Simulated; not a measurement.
# How long does CCSD(T) take for C5H3F2NS?

C5H3F2NS (SMILES C=Cc1nsc(F)c1F) has 12 atoms, and is taken here as neutral and with spin multiplicity 1. A run at the CCSD(T)/def2-SVP level (145 basis functions) took 41 s, on 4 threads of an Arm Neoverse V1. Every run below took under a minute.

Neighbour distances include: N–S 1.67 Å, C–S 1.73 Å, C–F 1.32 to 1.33 Å, C–N 1.33 Å. Single points, run with an electronic-structure code. Each run used 4 threads of an Arm Neoverse V1.

| Method | Basis | Energy (hartree) | Correlation energy (hartree) | Wall time | Notes |
| --- | --- | --- | --- | --- | --- |
| MP2 | def2-TZVPP (332 functions) | −843.69861 | −1.64257 | 12 s | 13 frozen orbitals |
| CCSD(T) | def2-SVP (145 functions) | −842.77109 | −1.39177 | 41 s | 13 frozen orbitals |

No ratio is drawn from the two times, since the runs differ in settings.

Another geometry was used too. Neighbour distances include: N–S 1.62 Å, C–S 1.72 Å, C–F 1.33 to 1.34 Å, C–N 1.32 Å. Single point, run with an electronic-structure code. Settings: def2-SVP (145 functions); no search from other starts. r²SCAN-D4 took 2.1 s on 4 threads of an Arm Neoverse V1. Result: energy −844.19001 hartree.

The CCSD(T)/def2-SVP run was launched with `dft run input.yaml --threads 4 --pin off --max-ram 7830MiB --events-out events.jsonl --progress --plain --runs-dir runs`.

Times are wall-clock times, each measured once on a shared host, where other jobs can slow it. The times of the program are those of a development build of December 2026. Unless noted, its times include a search for a lower state from other starts. Results belong to these settings; their convergence is not shown here.
